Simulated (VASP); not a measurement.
# How long does r²SCAN take for LaRu2?

The system is a crystal of composition LaRu2. A relaxation of cell and atoms at the r²SCAN level (6 atoms, 7×7×7 k mesh) needed 28 min in VASP, with 1 MPI rank on an Intel Xeon.

Starting cell: 6 atoms, space group Fd-3m, edges of 5.452 Å, angles of 60°, 19.10 Å³ per atom. Relaxations of cell and atoms, run with VASP 6.6.1. Settings: no spin polarisation.
- LDA (plane waves to 500 eV with PAW (La, Ru_pv); 6×6×6 mesh): 5.1 min with 1 MPI rank on an AMD EPYC (Zen 5); relaxed volume 17.92 Å³/atom, no gap
- PBEsol (plane waves to 500 eV with PAW (La, Ru_pv); 6×6×6 mesh): 6.0 min with 1 MPI rank on an AMD EPYC (Zen 5); relaxed volume 18.30 Å³/atom, no gap
- r²SCAN (plane waves to 550 eV with PAW (La, Ru_pv); 7×7×7 mesh): 28 min with 1 MPI rank on an Intel Xeon; relaxed volume 18.89 Å³/atom, no gap

No ratio to LDA is drawn for r²SCAN, since the runs differ in hardware and settings. The time of r²SCAN includes a first relaxation with PBE, which took 5.0 min.

Each step of the r²SCAN run was launched with `mpirun -np 1 vasp_std > vasp.out`.

Times are wall-clock times, each measured once on a host shared with other jobs, which makes it rough. Results belong to these settings; their convergence is not shown here.
